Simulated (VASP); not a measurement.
# The cost of calculations on Al33N32

The system is a supercell of composition Al33N32 with a charge of +1 per cell. A run at the HSE06 level (65 atoms, 1×1×1 shifted k mesh) took 22 min in VASP, with 1 MPI rank on an AMD EPYC 7R13 (Zen 3).

Cell: 65 atoms, edges of 8.755 Å, angles of 90°, 10.33 Å³ per atom. Single points with forces and stress, run with VASP 6.6.1. Settings: plane waves to 520 eV with PAW (Al, N); a 1×1×1 shifted k mesh; no spin polarisation; symmetry off. Each one ran with 1 MPI rank on an AMD EPYC 7R13 (Zen 3).

| Method | Largest force (eV/Å) | Wall time | Notes |
| --- | --- | --- | --- |
| PBEsol | 0.125 | 3.9 min |  |
| HSE06 | 0.265 | 22 min | PRECFOCK = Fast; also fields on a grid |

No cost ratio is given, since the runs differ in settings. The time of HSE06 includes a first step with PBE, which took 3.7 min.

Each step of the HSE06 run was launched with `mpirun -np 1 vasp_std > vasp.out`.

Times are wall-clock times, each measured once on a shared host, where other jobs can slow it. The 1×1×1 mesh is coarse, and a denser one would cost more. The results hold for the settings shown, and need not be converged.
